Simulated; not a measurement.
# What HF and r²SCAN cost for C7H7Cl

C7H7Cl (SMILES C#CC1(Cl)CC=CC1) has 15 atoms, and is taken here as neutral and with spin multiplicity 1. A run at the r²SCAN-D4/def2-SVP level (151 basis functions) took 2.4 s, on 4 threads of an Arm Neoverse V1. Every run below took under ten seconds.

Neighbour distances: C–Cl 1.82 Å, C–C 1.20 to 1.54 Å, C–H 1.05 to 1.09 Å. Single points, run with an electronic-structure code. Each one ran with 4 threads of an Arm Neoverse V1.
- r²SCAN-D4 (def2-SVP, 151 functions; no search from other starts): 2.4 s; energy −730.52465 hartree
- HF (STO-3G, 51 functions): 0.24 s; energy −720.38866 hartree

No ratio is drawn from the two times, since the runs differ in settings.

The r²SCAN-D4/def2-SVP run was launched with `dft run input.yaml --threads 4 --pin off --max-ram 7830MiB --events-out events.jsonl --progress --plain --runs-dir runs`.

Each time is the wall time of a single run on a shared host, where other jobs can slow it. The program was a development build of December 2026, and later builds may differ in speed. Unless noted, its times include a search for a lower state from other starts. The results hold for the settings shown, and need not be converged.
